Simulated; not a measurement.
The cost of calculations on C2H6GeS

C2H6GeS (SMILES C[CH]1[S][GeH2]1) has 10 atoms, and is taken here as neutral and with spin multiplicity 1. A run at the CCSD(T)/def2-TZVPP level (236 basis functions) took 2.4 min, on 4 threads of an Arm Neoverse V1. Every run below took under five minutes.

Neighbour distances include: Ge–S 2.19 Å, Ge–C 1.93 Å, C–S 1.85 Å, C–C 1.50 Å. Single points, run with an electronic-structure code. Each run used 4 threads of an Arm Neoverse V1.

Method     Basis                       Energy (hartree)  Correlation energy (hartree)  HOMO–LUMO gap (eV)  Dipole (D)  Wall time  Notes
PBE-D4     def2-TZVPP (236 functions)  −2554.45768       –                             4.23                2.08        3.2 s      also forces
r²SCAN-D4  def2-TZVPP (236 functions)  −2554.96480       –                             4.69                2.19        5.5 s      also forces
B3LYP-D4   def2-TZVPP (236 functions)  −2555.12735       –                             5.78                2.17        5.5 s      also forces
PBE0-D4    def2-TZVPP (236 functions)  −2554.55700       –                             6.26                –           3.3 s
ωB97X-V    def2-TZVPP (236 functions)  −2554.77420       –                             10.60               –           8.5 s
B2PLYP     def2-TZVPP (236 functions)  −2554.47327       –                             –                   –           6.0 s      16 frozen orbitals
MP2        def2-QZVPP (453 functions)  −2553.28701       −1.08192                      –                   –           28 s       16 frozen orbitals
CCSD(T)    def2-TZVPP (236 functions)  −2553.00147       −0.85312                      –                   –           2.4 min    16 frozen orbitals

On like hardware and at like settings, r²SCAN-D4/def2-TZVPP took about 1.7 times as long as PBE-D4/def2-TZVPP, and B3LYP-D4/def2-TZVPP about 1.7 times. No ratio to PBE-D4/def2-TZVPP is drawn for the other higher levels, since the runs differ in settings.

The CCSD(T)/def2-TZVPP run was launched with:
    dft run in.yaml --threads 4 --pin off --events-out ev --progress --plain --max-ram 10444MiB

Each time is the wall time of a single run on a shared host, where other jobs can slow it. The program was a development build of December 2026, and later builds may differ in speed. Unless noted, its times include a search for a lower state from other starts. Results belong to these settings; their convergence is not shown here.
